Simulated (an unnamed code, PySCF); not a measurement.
# MoClF5: results and run times by method

MoClF5 (SMILES [F][Mo]([F])([F])([F])([F])[Cl]) has 7 atoms, and is taken here as neutral and with spin multiplicity 1. A run at the CCSD(T)/def2-TZVPP level (253 basis functions) took 8.1 min in the unnamed code, on 4 threads of an Intel Xeon Platinum 8488C (Sapphire Rapids).

Neighbour distances: Mo–Cl 2.24 Å, Mo–F 1.82 to 1.83 Å. Single points, computed with the unnamed code. Settings: core potential. Hardware for each run: 4 threads of an Intel Xeon Platinum 8488C (Sapphire Rapids).

| Method | Basis | Energy (hartree) | Correlation energy (hartree) | HOMO–LUMO gap (eV) | Dipole (D) | Wall time | Notes |
| --- | --- | --- | --- | --- | --- | --- | --- |
| LDA | def2-TZVPP (253 functions) | −1023.38858 | – | 3.05 | – | 1.7 s |  |
| BLYP-D4 | def2-TZVPP (253 functions) | −1028.08927 | – | 2.99 | – | 2.9 s |  |
| B97M-V | def2-TZVPP (253 functions) | −1027.81496 | – | 3.38 | – | 7.5 s |  |
| r²SCAN-D4 | def2-TZVPP (253 functions) | −1027.93096 | – | 3.31 | 0.98 | 6.0 s | also forces |
| HSE06-D4 | def2-TZVPP (253 functions) | −1027.41735 | – | 4.21 | – | 5.0 s |  |
| PBE0-D4 | def2-TZVPP (253 functions) | −1027.44524 | – | 4.98 | – | 4.8 s |  |
| r²SCAN0-D4 | def2-TZVPP (253 functions) | −1027.75456 | – | 5.16 | – | 7.0 s |  |
| PBE-QIDH | def2-TZVPP (253 functions) | −1027.22116 | – | – | – | 8.5 s | 10 frozen orbitals |
| MP2 | def2-QZVPP (436 functions) | −1026.84791 | −2.24699 | – | – | 20 s | 10 frozen orbitals |
| RPA@PBE | def2-TZVPP (253 functions) | −1027.41689 | −3.01449 | – | – | 6.0 s | 10 frozen orbitals |
| CCSD(T) | def2-TZVPP (253 functions) | −1026.66062 | −2.10322 | – | – | 8.1 min | 10 frozen orbitals |

With matching settings and hardware, PBE-QIDH/def2-TZVPP took about 5.0 times as long as LDA/def2-TZVPP, RPA@PBE/def2-TZVPP about 3.5 times and CCSD(T)/def2-TZVPP about 280 times. No ratio to LDA/def2-TZVPP is drawn for r²SCAN-D4/def2-TZVPP or MP2/def2-QZVPP, since the runs differ in settings.

Neighbour distances: Mo–Cl 2.24 Å, Mo–F 1.82 to 1.83 Å. Single points, computed with PySCF 2.14.0. Settings: density fitting; core potential. Each one ran with 2 threads of an Intel Xeon 6975P-C (Granite Rapids).

| Method | Basis | Energy (hartree) | Correlation energy (hartree) | HOMO–LUMO gap (eV) | Dipole (D) | Notes |
| --- | --- | --- | --- | --- | --- | --- |
| PBE-D4 | def2-TZVPP (253 functions) | −1027.51000 | – | 3.05 | 0.91 |  |
| r²SCAN-D4 | def2-TZVPP (253 functions) | −1027.93116 | – | 3.30 | 0.97 |  |
| B3LYP-D4 | def2-TZVPP (253 functions) | −1028.13246 | – | 4.52 | 1.16 |  |
| PBE-QIDH | def2-TZVPP (253 functions) | −1027.22110 | – | – | – | 10 frozen orbitals |
| MP2 | def2-TZVPP (253 functions) | −1026.61813 | −2.06077 | – | – | 10 frozen orbitals |
| CCSD(T) | def2-SVP (119 functions) | −1025.25563 | −1.54730 | – | – | 10 frozen orbitals |

The CCSD(T)/def2-TZVPP run was launched with `dft run in.yaml --threads 4 --pin off --events-out ev --progress --plain --max-ram 11315MiB`.

Times are wall-clock times, each measured once on a host shared with other jobs, which makes it rough. The unnamed code was a development build of December 2026, and later builds may differ in speed. Unless noted, its times include a search for a lower state from other starts. The results hold for the settings shown, and need not be converged.
